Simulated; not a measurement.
# How long does B3LYP take for C4H7NO?

C4H7NO has 13 atoms, and is taken here as neutral and with spin multiplicity 1. A geometry optimisation at the B3LYP/6-31G* level (104 basis functions) finished in 34 s, on 2 threads of an Arm Neoverse V1. Every run below took under a minute.

Neighbour distances at the start: C–O 1.43 to 1.44 Å, C–N 1.26 to 1.49 Å, C–C 1.50 to 1.52 Å, C–H 1.04 to 1.14 Å. Geometry optimisation, computed with an electronic-structure code. Settings: 6-31G* (104 functions). B3LYP took 34 s on 2 threads of an Arm Neoverse V1. Result: energy −286.58568 hartree, dipole 1.54 D.

Neighbour distances at the start: C–O 1.43 Å, C–N 1.28 to 1.45 Å, C–C 1.52 to 1.53 Å, C–H 1.11 to 1.12 Å. Geometry optimisation, run with an electronic-structure code. Settings: def2-SVP (119 functions). PBE-D4 took 16 s on 1 thread of an Intel Xeon Platinum 8488C (Sapphire Rapids). Result: energy −286.03256 hartree, dipole 1.42 D.

The B3LYP/6-31G* run was launched with `dft run input.yaml --threads 2 --pin off --max-ram 3072MiB --backend cpu --events-out ev --progress --plain --runs-dir out`.

Each time is the wall time of a single run on a host shared with other jobs, which makes it rough. The program was a development build of December 2026, and later builds may differ in speed. Unless noted, its times include a search for a lower state from other starts. The results hold for the settings shown, and need not be converged.
